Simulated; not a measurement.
# How long does CCSD(T) take for C4H11AlO?

C4H11AlO has 17 atoms, and is taken here as neutral and with spin multiplicity 1. A run at the CCSD(T)/def2-SVP level (143 basis functions) finished in 77 s, on 2 threads of an Intel Xeon at 2.5 GHz (Skylake/Cascade Lake). Every run below took under five minutes.

Neighbour distances include: Al–O 1.97 Å, Al–C 1.96 to 1.98 Å, C–O 1.42 to 1.52 Å, C–C 1.51 Å. Single points, computed with an electronic-structure code. Each run used 2 threads of an Intel Xeon at 2.5 GHz (Skylake/Cascade Lake).

| Method | Basis | Energy (hartree) | Correlation energy (hartree) | Wall time | Notes |
| --- | --- | --- | --- | --- | --- |
| MP2 | def2-TZVPP (351 functions) | −475.76129 | −1.02646 | 48 s | 10 frozen orbitals |
| CCSD(T) | def2-SVP (143 functions) | −475.31684 | −0.92805 | 77 s | 10 frozen orbitals |

No ratio is drawn from the two times, since the runs differ in settings.

Another geometry was used too. Neighbour distances include: Al–O 1.84 Å, Al–C 1.99 to 2.02 Å, C–O 1.41 to 1.50 Å, C–C 1.52 Å. Single point, run with an electronic-structure code. Settings: def2-SVP (143 functions); no search from other starts. r²SCAN-D4 took 9.0 s on 2 threads of an Intel Xeon at 2.5 GHz (Skylake/Cascade Lake). Result: energy −476.25777 hartree, HOMO–LUMO gap 6.06 eV.

The CCSD(T)/def2-SVP run was launched with `dft run input.yaml --threads 2 --pin off --max-ram 5220MiB --events-out events.jsonl --progress --plain --runs-dir runs`.

Each time is the wall time of a single run on a shared host, where other jobs can slow it. The program was a development build of December 2026, and later builds may differ in speed. Unless noted, its times include a search for a lower state from other starts. Results belong to these settings; their convergence is not shown here.
